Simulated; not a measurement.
# What PBE and r²SCAN cost for Re2Bi

The system is a crystal of composition Re2Bi. A run at the r²SCAN level (6 atoms, 12×12×2 k mesh) finished in 28 s, on 1 thread of an Arm Neoverse V2.

Cell: 6 atoms, space group P-3m1, edges of 3.021, 3.021 and 15.164 Å, angles of 90°, 90° and 120°, 19.97 Å³ per atom. Single points with forces and stress, run with an electronic-structure code. Settings: a 12×12×2 k mesh; no spin polarisation. Each one ran with 1 thread of an Arm Neoverse V2.

| Method | Basis | Gap (eV) | Pressure (GPa) | Largest force (eV/Å) | Wall time | Notes |
| --- | --- | --- | --- | --- | --- | --- |
| PBE | PAW, 420 eV | none | 0.0 | 0.007 | 1.7 min | also bands on a path, DOS, Bader charges, populations and fields on a grid |
| r²SCAN | PAW, 500 eV | none | −3.8 | 0.228 | 28 s |  |

No ratio is drawn from the two times, since the runs differ in settings.

The r²SCAN run was launched with `dft run input.yaml --threads 1 --pin off --max-ram 2560MiB --backend cpu --events-out ev --progress --plain --runs-dir out`.

Each time is the wall time of a single run on a shared host, where other jobs can slow it. The program was a development build of December 2026, and later builds may differ in speed. Results belong to these settings; their convergence is not shown here.
